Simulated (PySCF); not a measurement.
# YCl2 at 2 levels of theory: results, times and hardware

YCl2 has 3 atoms, and is taken here with a charge of +1 and with spin multiplicity 1. A run at the CAM-B3LYP level (67 basis functions) took 1.7 s in PySCF, on 2 threads of an Arm Neoverse V2, building on an earlier run.

Neighbour distances: Y–Cl 2.35 Å. Single points with forces, computed with PySCF 2.14.0. Settings: Y def2-SVP with ECP28, Cl def2-SVP (67 functions); density fitting; started from an earlier run. Hardware for each run: 2 threads of an Arm Neoverse V2.

| Method | Energy (hartree) | HOMO–LUMO gap (eV) | Wall time |
| --- | --- | --- | --- |
| PBE | −957.95631 | 3.75 | 1.3 s |
| CAM-B3LYP | −958.31376 | 7.80 | 1.7 s |

No cost ratio is given, because of a start from an earlier run.

The CAM-B3LYP run was launched with `OMP_NUM_THREADS=2 python run.py`.

Each time is the wall time of a single run on a host shared with other jobs, which makes it rough. Results belong to these settings; their convergence is not shown here.
